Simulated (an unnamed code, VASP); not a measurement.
# What r²SCAN cost for InGaP2

The system is a crystal of composition InGaP2. A relaxation of cell and atoms at the r²SCAN+rVV10 level (4 atoms, 6×6×6 k mesh) needed 68 s in the unnamed code, on 2 threads of an Arm Neoverse V1.

Starting cell: 4 atoms, space group R-3m, edges of 7.260 Å, angles of 33.1°, 25.41 Å³ per atom. Relaxation of cell and atoms, run with the unnamed code. Further output: fields on a grid. Settings: plane waves to 500 eV with PAW; a 6×6×6 k mesh; no spin polarisation. r²SCAN+rVV10 took 68 s on 2 threads of an Arm Neoverse V1. Result: relaxed volume 25.59 Å³/atom, no gap.

The cell is the same as at the start above. Single point with forces and stress, computed with VASP 6.6.1. Settings: plane waves to 500 eV with PAW (Ga_d, In_d, P); a 6×6×6 k mesh; no spin polarisation; PBEsol. Result: no gap, pressure 0.0 GPa, largest force 0.033 eV/Å.

The r²SCAN+rVV10 run was launched with `dft run input.yaml --threads 2 --pin off --max-ram 2211MiB --backend cpu --events-out ev --progress --plain --runs-dir out`.

Times are wall-clock times, each measured once on a host shared with other jobs, which makes it rough. The times of the unnamed code are those of a development build of December 2026. The results hold for the settings shown, and need not be converged.
